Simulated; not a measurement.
How long does CCSD(T) take for CH4BBrOSi?

CH4BBrOSi (SMILES B[SiH](Br)C=O) has 9 atoms, and is taken here as neutral and with spin multiplicity 1. A run at the CCSD(T)/def2-TZVPP level (239 basis functions) needed 1.8 min, on 4 threads of an Intel Xeon Platinum 8488C (Sapphire Rapids). Every run below took under five minutes.

Neighbour distances include: Si–Br 2.23 Å, Si–C 1.94 Å, B–Si 2.00 Å, C–O 1.20 Å. Single points, run with an electronic-structure code. Each one ran with 4 threads of an Intel Xeon Platinum 8488C (Sapphire Rapids).

Method     Basis                       Energy (hartree)  Correlation energy (hartree)  HOMO–LUMO gap (eV)  Dipole (D)  Wall time  Notes
LDA        def2-TZVPP (239 functions)  −2998.36021       –                             1.92                –           1.2 s
BLYP-D4    def2-TZVPP (239 functions)  −3004.28305       –                             2.07                –           1.8 s
B97M-V     def2-TZVPP (239 functions)  −3003.73441       –                             2.52                –           7.0 s
r²SCAN-D4  def2-TZVPP (239 functions)  −3004.16358       –                             2.49                0.81        3.2 s      also forces
BHLYP-D4   def2-TZVPP (239 functions)  −3004.21163       –                             6.60                –           2.6 s
HSE06-D4   def2-TZVPP (239 functions)  −3003.69260       –                             3.46                –           2.9 s
PBE0-D4    def2-TZVPP (239 functions)  −3003.70253       –                             4.24                –           3.0 s
PBE-QIDH   def2-TZVPP (239 functions)  −3003.27733       –                             –                   –           5.5 s      17 frozen orbitals
MP2        def2-QZVPP (450 functions)  −3002.45055       −1.23174                      –                   –           19 s       17 frozen orbitals
RPA@PBE    def2-TZVPP (239 functions)  −3002.50238       −1.41985                      –                   –           4.3 s      17 frozen orbitals
CCSD(T)    def2-TZVPP (239 functions)  −3002.09961       −0.94527                      –                   –           1.8 min    17 frozen orbitals

At the same numerical settings on the same kind of machine, PBE-QIDH/def2-TZVPP took about 4.6 times as long as LDA/def2-TZVPP, RPA@PBE/def2-TZVPP about 3.5 times and CCSD(T)/def2-TZVPP about 90 times. No ratio to LDA/def2-TZVPP is drawn for r²SCAN-D4/def2-TZVPP or MP2/def2-QZVPP, since the runs differ in settings.

The CCSD(T)/def2-TZVPP run was launched with:
    dft run in.yaml --threads 4 --pin off --events-out ev --progress --plain --max-ram 10444MiB

Times are wall-clock times, each measured once on a host shared with other jobs, which makes it rough. The program was a development build of December 2026, and later builds may differ in speed. Unless noted, its times include a search for a lower state from other starts. Results belong to these settings; their convergence is not shown here.
